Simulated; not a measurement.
# What PBE and PBE0 cost for La2H2O4

La2H2O4 has 8 atoms, and is taken here as neutral and with spin multiplicity 3, which need not be its ground state. A run at the PBE0-D4/def2-TZVP level (216 basis functions) needed 12 s, on 4 threads of an Arm Neoverse V2.

Neighbour distances include: La–La 3.38 Å, La–O 2.16 to 2.56 Å, O–O 1.45 Å, La–H 2.18 Å. Single points, computed with an electronic-structure code. Settings: def2-TZVP (216 functions); unrestricted; no search from other starts; core potential. Each one ran with 4 threads of an Arm Neoverse V2.
- PBE-D4 (started from an earlier run): 9.0 s; energy −365.17358 hartree
- r²SCAN-D4 (started from an earlier run): 21 s; energy −365.31095 hartree
- PBE0-D4: 12 s; energy −365.08363 hartree

No ratio to PBE-D4 is drawn for r²SCAN-D4 or PBE0-D4, because of different settings or a start from an earlier run.

The PBE0-D4 run was launched with `dft run in.yaml --threads 4 --pin off --events-out ev --progress --plain --max-ram 4787MiB`.

Each time is the wall time of a single run on a shared host, where other jobs can slow it. The program was a development build of December 2026, and later builds may differ in speed. Results belong to these settings; their convergence is not shown here.
